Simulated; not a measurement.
# Ag3SbS3: results and run times by method

The system is a crystal of composition Ag3SbS3. A relaxation of the atoms at the r²SCAN level (14 atoms, 4×4×4 k mesh) took 6.2 min, on 2 threads of an Arm Neoverse V2, building on an earlier run. Every run below took under ten minutes.

Starting cell: 14 atoms, space group R3c, edges of 7.012 Å, angles of 104°, 21.96 Å³ per atom. Relaxation of the atoms, computed with an electronic-structure code. Further output: DOS, Bader charges, populations and fields on a grid. Settings: plane waves to 500 eV with PAW; a 4×4×4 k mesh; no spin polarisation; started from an earlier run. r²SCAN took 6.2 min on 2 threads of an Arm Neoverse V2. Result: gap 1.08 eV.

Starting cell: 14 atoms, space group R3c, edges of 7.092 Å, angles of 101.4°, 23.73 Å³ per atom. Relaxation of cell and atoms, run with an electronic-structure code. Settings: plane waves to 420 eV with PAW; a 6×6×6 k mesh; no spin polarisation. PBE-D3(BJ) took 6.1 min on 4 threads of an Arm Neoverse N1. Result: relaxed volume 21.38 Å³/atom, gap 0.50 eV.

The r²SCAN run was launched with `dft run input.yaml --threads 2 --pin off --max-ram 3584MiB --backend cpu --events-out ev --progress --plain --runs-dir out`.

Each time is the wall time of a single run on a shared host, where other jobs can slow it. The times of the program are those of a development build of December 2026. Gaps are read on the k mesh, which can miss the band edges. Results belong to these settings; their convergence is not shown here.
